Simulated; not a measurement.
# How long does PBE0 take for Li3H3?

Li3H3 has 6 atoms, and is taken here with a charge of −1 and with spin multiplicity 2. A run at the PBE0-D4/def2-TZVPD level (78 basis functions) finished in 10 s, on 4 threads of an Arm Neoverse N1.

Neighbour distances: Li–Li 2.81 Å, Li–H 1.71 Å. Single points, computed with an electronic-structure code. Settings: def2-TZVPD (78 functions); unrestricted. Each run used 4 threads of an Arm Neoverse N1.

| Method | Energy (hartree) | Wall time | Notes |
| --- | --- | --- | --- |
| PBE-D4 | −24.28536 | 2.1 s | no search from other starts; started from an earlier run |
| r²SCAN-D4 | −24.33920 | 3.8 s | no search from other starts; started from an earlier run |
| PBE0-D4 | −24.29982 | 10 s |  |

No ratio to PBE-D4 is drawn for r²SCAN-D4 or PBE0-D4, because of different settings or a start from an earlier run. The highest filled level lies above zero in at least one run, where the extra charge is then held only by the finite basis.

The PBE0-D4 run was launched with `dft run in.yaml --threads 4 --pin off --events-out ev --progress --plain --max-ram 3916MiB`.

Times are wall-clock times, each measured once on a shared host, where other jobs can slow it. The program was a development build of December 2026, and later builds may differ in speed. Unless noted, its times include a search for a lower state from other starts. Results belong to these settings; their convergence is not shown here.
